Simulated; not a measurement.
The cost of calculations on C3H8MgO

C3H8MgO (SMILES CCC[O][MgH]) has 13 atoms, and is taken here as neutral and with spin multiplicity 1. A run at the CCSD(T)/def2-SVP level (114 basis functions) needed 31 s, on 2 threads of an Intel Xeon at 2.5 GHz (Skylake/Cascade Lake).

Neighbour distances include: Mg–O 1.78 Å, C–O 1.37 Å, C–C 1.52 Å, Mg–H 1.69 Å. Single points, run with an electronic-structure code. Each run used 2 threads of an Intel Xeon at 2.5 GHz (Skylake/Cascade Lake).

Method   Basis                       Energy (hartree)  Correlation energy (hartree)  Wall time  Notes
MP2      def2-TZVPP (268 functions)  −393.79833        −0.97095                      15 s       5 frozen orbitals
CCSD(T)  def2-SVP (114 functions)    −393.27095        −0.73108                      31 s       5 frozen orbitals

No cost ratio is given, since the runs differ in settings.

Another geometry was used too. Neighbour distances include: Mg–O 1.69 Å, C–O 1.37 Å, C–C 1.52 to 1.54 Å, Mg–H 1.53 Å. Single point, run with an electronic-structure code. Settings: def2-SVP (114 functions); no search from other starts. r²SCAN-D4 took 7.5 s on 2 threads of an Intel Xeon at 2.5 GHz (Skylake/Cascade Lake). Result: energy −394.08617 hartree.

The CCSD(T)/def2-SVP run was launched with:
    dft run input.yaml --threads 2 --pin off --max-ram 4350MiB --events-out events.jsonl --progress --plain --runs-dir runs

Each time is the wall time of a single run on a host shared with other jobs, which makes it rough. The times of the program are those of a development build of December 2026. Unless noted, its times include a search for a lower state from other starts. Results belong to these settings; their convergence is not shown here.
